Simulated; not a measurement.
# Timings for CH2F2Se: PBE, CCSD(T) and more

CH2F2Se has 6 atoms, and is taken here as neutral and with spin multiplicity 1. A run at the CCSD(T)/def2-TZVPP level (169 basis functions) took 46 s, on 4 threads of an Arm Neoverse V1.

Neighbour distances: C–Se 1.96 Å, C–F 1.34 to 1.35 Å, Se–H 1.47 Å, C–H 1.09 Å. Single points, run with an electronic-structure code. Hardware for each run: 4 threads of an Arm Neoverse V1.

| Method | Basis | Energy (hartree) | Correlation energy (hartree) | HOMO–LUMO gap (eV) | Wall time | Notes |
| --- | --- | --- | --- | --- | --- | --- |
| LDA | def2-TZVPP (169 functions) | −2635.59718 | – | – | 0.70 s |  |
| PBE-D4 | def2-TZVPP (169 functions) | −2640.04828 | – | – | 1.1 s |  |
| B97M-V | def2-TZVPP (169 functions) | −2640.12801 | – | – | 4.9 s |  |
| r²SCAN-D4 | def2-TZVPP (169 functions) | −2640.52624 | – | – | 2.4 s |  |
| HF | STO-3G (35 functions) | −2608.17901 | – | – | 0.15 s |  |
| B3LYP-D4 | def2-TZVPP (169 functions) | −2640.68274 | – | – | 1.7 s |  |
| PBE0-D4 | def2-TZVPP (169 functions) | −2640.12383 | – | 6.82 | 1.6 s |  |
| ωB97M-V | def2-TZVPP (169 functions) | −2640.43993 | – | – | 5.5 s |  |
| B2PLYP | def2-TZVPP (169 functions) | −2640.12077 | – | – | 2.9 s | 12 frozen orbitals |
| MP2 | def2-QZVPP (320 functions) | −2639.19814 | −1.29970 | – | 10 s | 12 frozen orbitals |
| RPA@PBE | def2-TZVPP (169 functions) | −2639.20520 | −1.42334 | – | 2.5 s | 12 frozen orbitals |
| CCSD(T) | def2-TZVPP (169 functions) | −2638.82379 | −0.98324 | – | 46 s | 12 frozen orbitals |

At the same numerical settings on the same kind of machine, B2PLYP/def2-TZVPP took about 2.6 times as long as PBE-D4/def2-TZVPP, RPA@PBE/def2-TZVPP about 2.3 times and CCSD(T)/def2-TZVPP about 41 times. No ratio to PBE-D4/def2-TZVPP is drawn for MP2/def2-QZVPP, since the runs differ in settings.

The CCSD(T)/def2-TZVPP run was launched with `dft run in.yaml --threads 4 --pin off --events-out ev --progress --plain --max-ram 9574MiB`.

Times are wall-clock times, each measured once on a host shared with other jobs, which makes it rough. The times of the program are those of a development build of December 2026. Unless noted, its times include a search for a lower state from other starts. Results belong to these settings; their convergence is not shown here.
